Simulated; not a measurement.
# The cost of calculations on BeAg3

The system is a crystal of composition BeAg3. A run at the PBE0-D4 level (4 atoms, 4×4×4 k mesh) took 8.7 s, on 2 threads of an AMD EPYC 9R45 (Zen 5). Every run below took under a minute.

Cell: 4 atoms, space group Pm-3m, edges of 3.991 Å, angles of 90°, 15.89 Å³ per atom. Single points with forces and stress, computed with an electronic-structure code. Settings: plane waves to 420 eV with PAW; no spin polarisation.

| Method | k mesh | Gap (eV) | Pressure (GPa) | Wall time | Hardware | Notes |
| --- | --- | --- | --- | --- | --- | --- |
| PBE | 7×7×7 | none | −0.9 | 2.6 s | 2 threads, Intel Xeon at 2.5 GHz (Skylake/Cascade Lake) |  |
| HF | 4×4×4 | none | 12.7 | 14 s | 2 threads, AMD EPYC 9R45 (Zen 5) |  |
| PBE0-D4 | 4×4×4 | none | −5.6 | 8.7 s | 2 threads, AMD EPYC 9R45 (Zen 5) | also DOS and fields on a grid |

No ratio to PBE is drawn for PBE0-D4, since the runs differ in hardware and settings.

The PBE0-D4 run was launched with `dft run input.yaml --threads 2 --pin off --max-ram 5632MiB --backend cpu --events-out ev --progress --plain --runs-dir out`.

Times are wall-clock times, each measured once on a shared host, where other jobs can slow it. The program was a development build of December 2026, and later builds may differ in speed. Results belong to these settings; their convergence is not shown here.
